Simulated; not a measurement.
# How long does r²SCAN take for C2H4O3Zr?

C2H4O3Zr has 10 atoms, and is taken here as neutral and with spin multiplicity 1. A run at the r²SCAN-D4/def2-SVP level (121 basis functions) needed 3.6 s, on 2 threads of an Arm Neoverse V2. Every run below took under ten seconds.

Neighbour distances include: Zr–O 1.89 to 1.94 Å, Zr–C 2.47 Å, C–O 1.28 Å, C–C 1.21 Å. Single points, run with an electronic-structure code. Hardware for each run: 2 threads of an Arm Neoverse V2.

| Method | Basis | Energy (hartree) | HOMO–LUMO gap (eV) | Wall time | Notes |
| --- | --- | --- | --- | --- | --- |
| r²SCAN-D4 | def2-SVP (121 functions) | −351.04446 | 4.69 | 3.6 s | no search from other starts; core potential |
| HF | STO-3G (56 functions) | −3801.99268 | – | 0.54 s |  |

No ratio is drawn from the two times, since the runs differ in settings.

The r²SCAN-D4/def2-SVP run was launched with `dft run input.yaml --threads 2 --pin off --max-ram 5220MiB --events-out events.jsonl --progress --plain --runs-dir runs`.

Times are wall-clock times, each measured once on a host shared with other jobs, which makes it rough. The times of the program are those of a development build of December 2026. Unless noted, its times include a search for a lower state from other starts. Results belong to these settings; their convergence is not shown here.
